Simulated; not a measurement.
# CH5AlGeSi: results and run times by method

CH5AlGeSi has 9 atoms, and is taken here as neutral and with spin multiplicity 1. A run at the r²SCAN-D4/def2-SVP level (107 basis functions) needed 4.8 s, on 2 threads of an Intel Xeon at 2.5 GHz (Skylake/Cascade Lake). Every run below took under ten seconds.

Neighbour distances include: Al–Ge 2.74 Å, Ge–C 2.01 Å, Al–Si 2.60 Å, Si–C 1.79 Å. Single points, computed with an electronic-structure code. Each one ran with 2 threads of an Intel Xeon at 2.5 GHz (Skylake/Cascade Lake).
- r²SCAN-D4 (def2-SVP, 107 functions; no search from other starts): 4.8 s; energy −2649.36756 hartree
- HF (STO-3G, 46 functions): 1.0 s; energy −2616.48037 hartree

No ratio is drawn from the two times, since the runs differ in settings.

The r²SCAN-D4/def2-SVP run was launched with `dft run input.yaml --threads 2 --pin off --max-ram 4350MiB --events-out events.jsonl --progress --plain --runs-dir runs`.

Times are wall-clock times, each measured once on a host shared with other jobs, which makes it rough. The program was a development build of December 2026, and later builds may differ in speed. Unless noted, its times include a search for a lower state from other starts. Results belong to these settings; their convergence is not shown here.
